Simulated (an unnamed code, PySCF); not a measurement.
# C5H9N at 5 levels of theory: results, times and hardware

C5H9N (SMILES CC(C)CC#N) has 15 atoms, and is taken here as neutral and with spin multiplicity 1. A run at the CCSD(T)/def2-SVP level (129 basis functions) took 73 s in the unnamed code, on 2 threads of an AMD EPYC (Zen 3).

Neighbour distances: C–N 1.14 Å, C–C 1.44 to 1.54 Å, C–H 1.09 to 1.10 Å. TDDFT calculations with polarisability, computed with PySCF 2.14.0 (with in-house routines). Settings: density fitting. Hardware for each run: 1 thread of an Intel Xeon 6975P-C (Granite Rapids).

| Method | Basis | Lowest singlet excitation (eV) | HOMO–LUMO gap (eV) | Notes |
| --- | --- | --- | --- | --- |
| OPBE | 6-31++G** (162 functions) | 7.01 | 6.98 | 3 singlets and 5 triplets; Tamm–Dancoff |
| PBE0 | def2-SVPD (192 functions) | 7.88 | 9.57 | 6 singlets and 2 triplets; also fields on a grid |

Another geometry was used too. Neighbour distances: C–N 1.16 Å, C–C 1.47 to 1.55 Å, C–H 1.10 Å. Single points, run with the unnamed code. Hardware for each run: 2 threads of an AMD EPYC (Zen 3).

| Method | Basis | Energy (hartree) | Correlation energy (hartree) | Wall time | Notes |
| --- | --- | --- | --- | --- | --- |
| MP2 | def2-TZVPP (312 functions) | −250.16225 | −1.03970 | 36 s | 6 frozen orbitals |
| CCSD(T) | def2-SVP (129 functions) | −249.79230 | −0.94658 | 73 s | 6 frozen orbitals |

No cost ratio is given, since the runs differ in settings.

Neighbour distances: C–N 1.14 Å, C–C 1.44 to 1.54 Å, C–H 1.09 to 1.10 Å. Single point, run with the unnamed code. Settings: def2-SVP (129 functions); no search from other starts. r²SCAN-D4 took 6.9 s on 2 threads of an AMD EPYC (Zen 3). Result: energy −250.35030 hartree, HOMO–LUMO gap 8.23 eV.

The CCSD(T)/def2-SVP run was launched with `dft run input.yaml --threads 2 --pin off --max-ram 5220MiB --events-out events.jsonl --progress --plain --runs-dir runs`.

Each time is the wall time of a single run on a host shared with other jobs, which makes it rough. The unnamed code was a development build of December 2026, and later builds may differ in speed. Unless noted, its times include a search for a lower state from other starts. Results belong to these settings; their convergence is not shown here.
